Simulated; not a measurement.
GaGeH4OF at 2 levels of theory: results, times and hardware

GaGeH4OF has 8 atoms, and is taken here as neutral and with spin multiplicity 1. A run at the r²SCAN-D4/def2-SVP level (112 basis functions) took 5.4 s, on 2 threads of an AMD EPYC (Zen 3). Every run below took under ten seconds.

Neighbour distances: Ga–F 1.87 Å, Ge–O 1.76 Å, Ge–H 1.49 to 1.50 Å, O–H 0.96 Å. No bond of normal length joins GaF and GeH4O, which come within 2.01 Å. Single points, run with an electronic-structure code. Hardware for each run: 2 threads of an AMD EPYC (Zen 3).

Method     Basis                     Energy (hartree)  Wall time  Notes
r²SCAN-D4  def2-SVP (112 functions)  −4178.65567       5.4 s      no search from other starts
HF         STO-3G (50 functions)     −4126.80657       6.9 s

No cost ratio is given, since the runs differ in settings.

The r²SCAN-D4/def2-SVP run was launched with:
    dft run input.yaml --threads 2 --pin off --max-ram 4350MiB --events-out events.jsonl --progress --plain --runs-dir runs

Each time is the wall time of a single run on a shared host, where other jobs can slow it. The program was a development build of December 2026, and later builds may differ in speed. Unless noted, its times include a search for a lower state from other starts. The results hold for the settings shown, and need not be converged.
